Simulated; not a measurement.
# Timings for Li5F6: PBE, CCSD(T) and more

Li5F6 has 11 atoms, and is taken here as neutral and with spin multiplicity 2. A run at the CCSD(T)/def2-SVP level (129 basis functions) needed 2.0 min, on 4 threads of an Intel Xeon 6975P-C (Granite Rapids), building on an earlier run. Every run below took under five minutes.

Neighbour distances: Li–F 1.75 to 1.90 Å, Li–Li 2.51 to 2.59 Å. Single points, run with an electronic-structure code. Settings: unrestricted; no search from other starts; started from an earlier run. Hardware for each run: 4 threads of an Intel Xeon 6975P-C (Granite Rapids).

| Method | Basis | Energy (hartree) | Correlation energy (hartree) | Dipole (D) | Wall time | Notes |
| --- | --- | --- | --- | --- | --- | --- |
| PBE-D4 | def2-TZVP (256 functions) | −636.81075 | – | 0.52 | 5.0 s | also forces |
| B97M-V | def2-TZVP (256 functions) | −637.37971 | – | – | 10 s |  |
| r²SCAN-D4 | def2-TZVP (256 functions) | −637.21933 | – | – | 7.0 s |  |
| HF | def2-TZVP (256 functions) | −634.63109 | – | – | 12 s |  |
| PBE0-D4 | def2-TZVP (256 functions) | −636.78730 | – | – | 8.5 s |  |
| r²SCAN0-D4 | def2-TZVP (256 functions) | −637.10079 | – | – | 14 s |  |
| MP2 | def2-TZVP (256 functions) | −636.35554 | −1.72445 | – | 11 s | 6 frozen orbitals |
| CCSD(T) | def2-SVP (129 functions) | −635.10793 | −1.21906 | – | 2.0 min | 6 frozen orbitals |

No ratio to PBE-D4/def2-TZVP is drawn for the higher levels, since the runs differ in settings. The T1 diagnostic reaches 0.051, so coupled cluster is less dependable here than usual.

The CCSD(T)/def2-SVP run was launched with `dft run in.yaml --threads 4 --pin off --events-out ev --progress --plain --max-ram 4787MiB`.

Each time is the wall time of a single run on a host shared with other jobs, which makes it rough. The times of the program are those of a development build of December 2026. The results hold for the settings shown, and need not be converged.
